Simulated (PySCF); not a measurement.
# Timings for C4H9BO3: KT3 and PBE0

C4H9BO3 (SMILES COC1COB(C)O1) has 17 atoms, and is taken here as neutral and with spin multiplicity 1. An NMR calculation at the PBE0/pcSseg-1 level (181 basis functions) needed 40 s in PySCF, on 1 thread of an Arm Neoverse N1. Every run below took under a minute.

Neighbour distances include: C–O 1.38 to 1.41 Å, B–O 1.37 to 1.38 Å, C–C 1.54 Å, B–C 1.56 Å. NMR calculations, run with PySCF 2.14.0 (with in-house routines). Settings: pcSseg-1 (181 functions); density fitting. Each run used 1 thread of an Arm Neoverse N1.

| Method | Mean C shielding (ppm) | Mean H shielding (ppm) | HOMO–LUMO gap (eV) | Wall time | Notes |
| --- | --- | --- | --- | --- | --- |
| KT3 | 125.6 | 28.61 | 6.88 | 52 s |  |
| PBE0 | 127.3 | 28.47 | 9.30 | 40 s | continuum solvent, chloroform |

No cost ratio is given, since the runs differ in settings.

Times are wall-clock times, each measured once on a host shared with other jobs, which makes it rough. The results hold for the settings shown, and need not be converged.
